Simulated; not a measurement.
# Timings for CH3B2: HF and r²SCAN

CH3B2 (SMILES [B+]1BC1) has 6 atoms, and is taken here with a charge of +1 and with spin multiplicity 1. A run at the r²SCAN-D4/def2-SVP level (57 basis functions) finished in 1.9 s, on 1 thread of an Intel Xeon at 2.5 GHz (Skylake/Cascade Lake).

Neighbour distances: B–C 1.44 to 1.68 Å, B–B 1.52 Å, C–H 1.09 to 1.10 Å, B–H 1.15 Å. Single points, computed with an electronic-structure code. Hardware for each run: 1 thread of an Intel Xeon at 2.5 GHz (Skylake/Cascade Lake).
- r²SCAN-D4 (def2-SVP, 57 functions; no search from other starts): 1.9 s; energy −88.99648 hartree, HOMO–LUMO gap 3.05 eV
- HF (STO-3G, 18 functions): 0.24 s; energy −87.45234 hartree

No ratio is drawn from the two times, since the runs differ in settings.

The r²SCAN-D4/def2-SVP run was launched with `dft run input.yaml --threads 1 --pin off --max-ram 2610MiB --events-out events.jsonl --progress --plain --runs-dir runs`.

Times are wall-clock times, each measured once on a shared host, where other jobs can slow it. The times of the program are those of a development build of December 2026. Unless noted, its times include a search for a lower state from other starts. The results hold for the settings shown, and need not be converged.
